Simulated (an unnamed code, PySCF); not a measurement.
# Timings for C3HF2NS: r²SCAN, CCSD(T) and more

C3HF2NS (SMILES Fc1ncsc1F) has 8 atoms, and is taken here as neutral and with spin multiplicity 1. A run at the CCSD(T)/def2-SVP level (107 basis functions) needed 8.1 s in the unnamed code, on 2 threads of an Intel Xeon 6975P-C (Granite Rapids).

Neighbour distances include: C–S 1.73 Å, C–F 1.31 to 1.32 Å, C–N 1.30 to 1.35 Å, C–C 1.37 Å. Single points, run with the unnamed code. Hardware for each run: 2 threads of an Intel Xeon 6975P-C (Granite Rapids).

| Method | Basis | Energy (hartree) | Correlation energy (hartree) | Wall time | Notes |
| --- | --- | --- | --- | --- | --- |
| MP2 | def2-TZVPP (242 functions) | −766.47550 | −1.32171 | 4.5 s | 11 frozen orbitals |
| CCSD(T) | def2-SVP (107 functions) | −765.66233 | −1.09742 | 8.1 s | 11 frozen orbitals |

No cost ratio is given, since the runs differ in settings.

Neighbour distances include: C–S 1.73 Å, C–F 1.31 to 1.32 Å, C–N 1.30 to 1.35 Å, C–C 1.37 Å. TDDFT calculation with polarisability, computed with PySCF 2.14.0 (with in-house routines). Settings: def2-SVPD (161 functions); density fitting; continuum solvent, methanol; ωB97X-D (6 singlets). Result: lowest singlet excitation 5.38 eV, HOMO–LUMO gap 9.65 eV.

Another geometry was used too. Neighbour distances include: C–S 1.73 Å, C–F 1.33 Å, C–N 1.28 to 1.35 Å, C–C 1.37 Å. Single point, run with the unnamed code. Settings: def2-SVP (107 functions); no search from other starts. r²SCAN-D4 took 1.0 s on 2 threads of an Intel Xeon 6975P-C (Granite Rapids). Result: energy −766.90256 hartree, HOMO–LUMO gap 4.43 eV.

The CCSD(T)/def2-SVP run was launched with `dft run input.yaml --threads 2 --pin off --max-ram 5220MiB --events-out events.jsonl --progress --plain --runs-dir runs`.

Each time is the wall time of a single run on a shared host, where other jobs can slow it. The times of the unnamed code are those of a development build of December 2026. Unless noted, its times include a search for a lower state from other starts. Results belong to these settings; their convergence is not shown here.
